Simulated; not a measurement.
# What PBE and CCSD(T) cost for GeH2OCl2

GeH2OCl2 has 6 atoms, and is taken here as neutral and with spin multiplicity 1. A run at the CCSD(T)/def2-TZVPP level (191 basis functions) finished in 39 s, on 4 threads of an Intel Xeon Platinum 8259CL (Cascade Lake).

Neighbour distances: Ge–Cl 2.20 Å, Ge–O 1.79 Å, Cl–H 1.30 Å, O–H 0.96 Å. No bond of normal length joins GeHOCl and HCl, which come within 1.83 Å. The geometry need not be a minimum. Single points, computed with an electronic-structure code. Hardware for each run: 4 threads of an Intel Xeon Platinum 8259CL (Cascade Lake).

| Method | Basis | Energy (hartree) | Correlation energy (hartree) | HOMO–LUMO gap (eV) | Wall time | Notes |
| --- | --- | --- | --- | --- | --- | --- |
| LDA | def2-TZVPP (191 functions) | −3067.30405 | – | – | 0.85 s |  |
| PBE-D4 | def2-TZVPP (191 functions) | −3073.21900 | – | – | 1.2 s |  |
| B97M-V | def2-TZVPP (191 functions) | −3073.32562 | – | – | 4.1 s |  |
| r²SCAN-D4 | def2-TZVPP (191 functions) | −3073.87240 | – | – | 2.2 s |  |
| HF | STO-3G (43 functions) | −3035.95524 | – | – | 0.20 s |  |
| B3LYP-D4 | def2-TZVPP (191 functions) | −3074.06900 | – | – | 1.9 s |  |
| PBE0-D4 | def2-TZVPP (191 functions) | −3073.33749 | – | 5.75 | 2.1 s |  |
| ωB97M-V | def2-TZVPP (191 functions) | −3073.79787 | – | – | 5.0 s |  |
| B2PLYP | def2-TZVPP (191 functions) | −3073.30692 | – | – | 3.3 s | 20 frozen orbitals |
| MP2 | def2-QZVPP (346 functions) | −3071.80173 | −1.19231 | – | 11 s | 20 frozen orbitals |
| RPA@PBE | def2-TZVPP (191 functions) | −3071.84113 | −1.36822 | – | 2.6 s | 20 frozen orbitals |
| CCSD(T) | def2-TZVPP (191 functions) | −3071.47593 | −0.93786 | – | 39 s | 20 frozen orbitals |

On like hardware and at like settings, B2PLYP/def2-TZVPP took about 2.6 times as long as PBE-D4/def2-TZVPP, RPA@PBE/def2-TZVPP about 2.0 times and CCSD(T)/def2-TZVPP about 31 times. No ratio to PBE-D4/def2-TZVPP is drawn for MP2/def2-QZVPP, since the runs differ in settings.

The CCSD(T)/def2-TZVPP run was launched with `dft run in.yaml --threads 4 --pin off --events-out ev --progress --plain --max-ram 9574MiB`.

Times are wall-clock times, each measured once on a host shared with other jobs, which makes it rough. The program was a development build of December 2026, and later builds may differ in speed. Unless noted, its times include a search for a lower state from other starts. Results belong to these settings; their convergence is not shown here.
